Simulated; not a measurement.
# Timings for C3H3B: r²SCAN, CCSD(T) and more

C3H3B (SMILES C#C[B+][CH2]) has 7 atoms, and is taken here with a charge of +1 and with spin multiplicity 2. A run at the CCSD(T)/def2-SVP level (71 basis functions) needed 26 s, on 1 thread of an AMD EPYC (Zen 3). Every run below took under a minute.

Neighbour distances: C–C 1.23 Å, B–C 1.43 to 1.46 Å, C–H 1.08 to 1.10 Å. Single points, computed with an electronic-structure code. Settings: unrestricted. Each run used 1 thread of an AMD EPYC (Zen 3).

| Method | Basis | Energy (hartree) | Correlation energy (hartree) | Wall time | Notes |
| --- | --- | --- | --- | --- | --- |
| PBE0 | def2-TZVPD (175 functions) | −140.40742 | – | 35 s | also forces |
| MP2 | def2-TZVPP (166 functions) | −140.18636 | −0.47459 | 35 s | 4 frozen orbitals |
| CCSD(T) | def2-SVP (71 functions) | −140.01592 | −0.46242 | 26 s | 4 frozen orbitals |

No ratio to PBE0/def2-TZVPD is drawn for MP2/def2-TZVPP or CCSD(T)/def2-SVP, since the runs differ in settings. ⟨S²⟩ of the unrestricted determinant reaches 1.05, against 0.75 for a pure spin state. The T1 diagnostic reaches 0.047, so coupled cluster is less dependable here than usual.

Another geometry was used too. Neighbour distances: C–C 1.22 Å, B–C 1.43 to 1.44 Å, C–H 1.06 to 1.09 Å. Single point, computed with an electronic-structure code. Settings: def2-SVP (71 functions); unrestricted; no search from other starts. r²SCAN-D4 took 5.1 s on 1 thread of an AMD EPYC (Zen 3). Result: energy −140.34659 hartree.

The CCSD(T)/def2-SVP run was launched with `dft run input.yaml --threads 1 --pin off --max-ram 2610MiB --events-out events.jsonl --progress --plain --runs-dir runs`.

Times are wall-clock times, each measured once on a shared host, where other jobs can slow it. The times of the program are those of a development build of December 2026. Unless noted, its times include a search for a lower state from other starts. The results hold for the settings shown, and need not be converged.
